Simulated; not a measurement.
# How long does PBE0 take for InBHOCl?

InBHOCl has 5 atoms, and is taken here as neutral and with spin multiplicity 3, which need not be its ground state. A run at the PBE0/def2-TZVPD level (188 basis functions) took 41 s, on 1 thread of an AMD EPYC (Zen 3). Every run below took under a minute.

Neighbour distances include: In–Cl 3.01 Å, In–O 2.19 Å, B–Cl 1.88 Å, B–O 1.29 Å. Single point, computed with an electronic-structure code. Settings: def2-TZVPD (188 functions); unrestricted; core potential. PBE0 took 41 s on 1 thread of an AMD EPYC (Zen 3). Result: energy −750.81568 hartree.

Another geometry was used too. Neighbour distances include: In–Cl 2.75 Å, In–O 2.29 Å, B–Cl 1.87 Å, B–O 1.26 Å. Single point, computed with an electronic-structure code. Settings: def2-SVP (77 functions); unrestricted; no search from other starts; core potential. r²SCAN-D4 took 9.3 s on 1 thread of an AMD EPYC (Zen 3). Result: energy −750.79340 hartree.

The PBE0/def2-TZVPD run was launched with `dft run input.yaml --threads 1 --pin off --max-ram 2610MiB --events-out events.jsonl --progress --plain --runs-dir runs`.

Times are wall-clock times, each measured once on a host shared with other jobs, which makes it rough. The times of the program are those of a development build of December 2026. Unless noted, its times include a search for a lower state from other starts. Results belong to these settings; their convergence is not shown here.
